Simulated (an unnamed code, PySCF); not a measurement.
# How long does CCSD(T) take for C3H6OSi?

C3H6OSi (SMILES C#C[SiH2]OC) has 11 atoms, and is taken here as neutral and with spin multiplicity 1. A run at the CCSD(T)/def2-TZVPP level (250 basis functions) finished in 73 s in the unnamed code, on 4 threads of an Intel Xeon Platinum 8259CL (Cascade Lake).

Neighbour distances include: Si–O 1.64 Å, Si–C 1.83 Å, C–O 1.41 Å, C–C 1.21 Å. Single points, run with the unnamed code. Hardware for each run: 4 threads of an Intel Xeon Platinum 8259CL (Cascade Lake).

| Method | Basis | Energy (hartree) | Correlation energy (hartree) | HOMO–LUMO gap (eV) | Dipole (D) | Wall time | Notes |
| --- | --- | --- | --- | --- | --- | --- | --- |
| LDA | def2-TZVPP (250 functions) | −479.88369 | – | 5.25 | – | 1.1 s |  |
| BLYP-D4 | def2-TZVPP (250 functions) | −482.65035 | – | 5.48 | – | 1.9 s |  |
| B97M-V | def2-TZVPP (250 functions) | −482.60545 | – | 6.07 | – | 6.5 s |  |
| r²SCAN-D4 | def2-TZVPP (250 functions) | −482.56285 | – | 6.00 | 1.42 | 3.7 s | also forces |
| HSE06-D4 | def2-TZVPP (250 functions) | −482.33383 | – | 6.99 | – | 2.7 s |  |
| PBE0-D4 | def2-TZVPP (250 functions) | −482.35130 | – | 7.77 | – | 2.6 s |  |
| r²SCANh-D4 | def2-TZVPP (250 functions) | −482.55109 | – | 6.88 | – | 3.7 s |  |
| B2PLYP | def2-TZVPP (250 functions) | −482.42859 | – | – | – | 4.9 s | 9 frozen orbitals |
| MP2 | def2-QZVPP (478 functions) | −481.87136 | −0.88879 | – | – | 19 s | 9 frozen orbitals |
| RPA@PBE | def2-TZVPP (250 functions) | −482.27502 | −1.36740 | – | – | 4.2 s | 9 frozen orbitals |
| CCSD(T) | def2-TZVPP (250 functions) | −481.86867 | −0.90422 | – | – | 73 s | 9 frozen orbitals |

At the same numerical settings on the same kind of machine, B2PLYP/def2-TZVPP took about 4.3 times as long as LDA/def2-TZVPP, RPA@PBE/def2-TZVPP about 3.6 times and CCSD(T)/def2-TZVPP about 64 times. No ratio to LDA/def2-TZVPP is drawn for r²SCAN-D4/def2-TZVPP or MP2/def2-QZVPP, since the runs differ in settings.

Another geometry was used too. Neighbour distances include: Si–O 1.66 Å, Si–C 1.84 Å, C–O 1.40 Å, C–C 1.22 Å. NMR calculations, run with PySCF 2.14.0 (with in-house routines). Settings: density fitting. Each one ran with 1 thread of an Arm Neoverse V2.

| Method | Basis | Mean C shielding (ppm) | Mean H shielding (ppm) | HOMO–LUMO gap (eV) | Notes |
| --- | --- | --- | --- | --- | --- |
| PBE | pcSseg-2 (271 functions) | 97.4 | 27.25 | 5.27 |  |
| PBE0 | pcSseg-1 (122 functions) | 103.3 | 27.45 | 7.78 | also field gradients and fields on a grid |

The CCSD(T)/def2-TZVPP run was launched with `dft run in.yaml --threads 4 --pin off --events-out ev --progress --plain --max-ram 10444MiB`.

Times are wall-clock times, each measured once on a host shared with other jobs, which makes it rough. The unnamed code was a development build of December 2026, and later builds may differ in speed. Unless noted, its times include a search for a lower state from other starts. Results belong to these settings; their convergence is not shown here.
